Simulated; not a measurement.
# Timings for KPt2: PBEsol and r²SCAN

The system is a crystal of composition KPt2. A relaxation of cell and atoms at the r²SCAN level (6 atoms, 8×8×8 k mesh) needed 86 s, on 1 thread of an Intel Xeon Platinum 8259CL (Cascade Lake).

Starting cell: 6 atoms, space group Fd-3m, edges of 5.492 Å, angles of 60°, 19.52 Å³ per atom. Relaxation of cell and atoms, run with an electronic-structure code. Settings: plane waves to 500 eV with PAW; an 8×8×8 k mesh; no spin polarisation. r²SCAN took 86 s on 1 thread of an Intel Xeon Platinum 8259CL (Cascade Lake). Result: relaxed volume 19.39 Å³/atom, no gap.

Starting cell: 6 atoms, space group Fd-3m, edges of 5.444 Å, angles of 60°, 19.01 Å³ per atom. Relaxation of cell and atoms, computed with an electronic-structure code. Settings: plane waves to 420 eV with PAW; an 8×8×8 k mesh; no spin polarisation. PBEsol took 38 s on 1 thread of an Arm Neoverse V1. Result: relaxed volume 18.96 Å³/atom, no gap.

The r²SCAN run was launched with `dft run input.yaml --threads 1 --pin off --max-ram 2560MiB --backend cpu --events-out ev --progress --plain --runs-dir out`.

Each time is the wall time of a single run on a shared host, where other jobs can slow it. The times of the program are those of a development build of December 2026. The results hold for the settings shown, and need not be converged.
